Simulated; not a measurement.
# C5H11Br: results and run times by method

C5H11Br (SMILES CCCCCBr) has 17 atoms, and is taken here as neutral and with spin multiplicity 3, which need not be its ground state. A run at the B3LYP-D4/def2-TZVP level (269 basis functions) finished in 24 s, on 4 threads of an Intel Xeon Platinum 8375C (Ice Lake). Every run below took under a minute.

Neighbour distances: C–Br 1.95 Å, C–C 1.51 to 1.52 Å, C–H 1.09 to 1.10 Å. Single point with forces, run with an electronic-structure code. Settings: def2-TZVPP (357 functions); restricted open-shell. BHLYP-D3(BJ)-ATM took 13 s on one NVIDIA H100 GPU and 2 threads of an AMD EPYC 7R13 (Zen 3). Result: energy −2771.05777 hartree, dipole 0.76 D.

Another geometry was used too. Neighbour distances: C–Br 1.98 Å, C–C 1.51 to 1.53 Å, C–H 1.09 to 1.10 Å. Single point with forces, computed with an electronic-structure code. Settings: def2-TZVP (269 functions); unrestricted. B3LYP-D4 took 24 s on 4 threads of an Intel Xeon Platinum 8375C (Ice Lake). Result: energy −2771.24548 hartree, dipole 0.99 D.

The B3LYP-D4/def2-TZVP run was launched with `dft run input.yaml --threads 4 --pin off --max-ram 11264MiB --backend cpu --events-out ev --progress --plain --runs-dir out`.

Each time is the wall time of a single run on a shared host, where other jobs can slow it. Other jobs may have used the GPU too. The times of the program are those of a development build of December 2026. Unless noted, its times include a search for a lower state from other starts. Results belong to these settings; their convergence is not shown here.
